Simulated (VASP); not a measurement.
# Timings for PaNi3: PBE and r²SCAN

The system is a crystal of composition PaNi3. A run at the r²SCAN level (4 atoms, 9×9×9 k mesh) finished in 5.5 min in VASP, with 1 MPI rank on an Intel Xeon Platinum 8488C (Sapphire Rapids). Every run below took under ten minutes.

Cell: 4 atoms, space group Pm-3m, edges of 3.946 Å, angles of 90°, 15.37 Å³ per atom. Single point with populations and fields on a grid, computed with VASP 6.6.1. Settings: plane waves to 600 eV with PAW (Ni, Pa); an 8×8×8 k mesh; spin-polarised. PBE+U (U = 3 eV on Pa) took 3.2 min with 1 MPI rank on an AMD EPYC (Zen 5). Result: no gap, pressure −2.5 GPa.

Another cell: 4 atoms, space group Pm-3m, edges of 3.870 Å, angles of 90°, 14.49 Å³ per atom. Single point, run with VASP 6.6.1. Settings: plane waves to 800 eV with PAW (Ni, Pa); a 9×9×9 k mesh; no spin polarisation. r²SCAN took 5.5 min with 1 MPI rank on an Intel Xeon Platinum 8488C (Sapphire Rapids). Result: no gap, pressure −0.8 GPa.

The time of r²SCAN includes a first step with PBE, which took 2.0 min.

Each step of the r²SCAN run was launched with `mpirun -np 1 vasp_std > vasp.out`.

Times are wall-clock times, each measured once on a shared host, where other jobs can slow it. The results hold for the settings shown, and need not be converged.
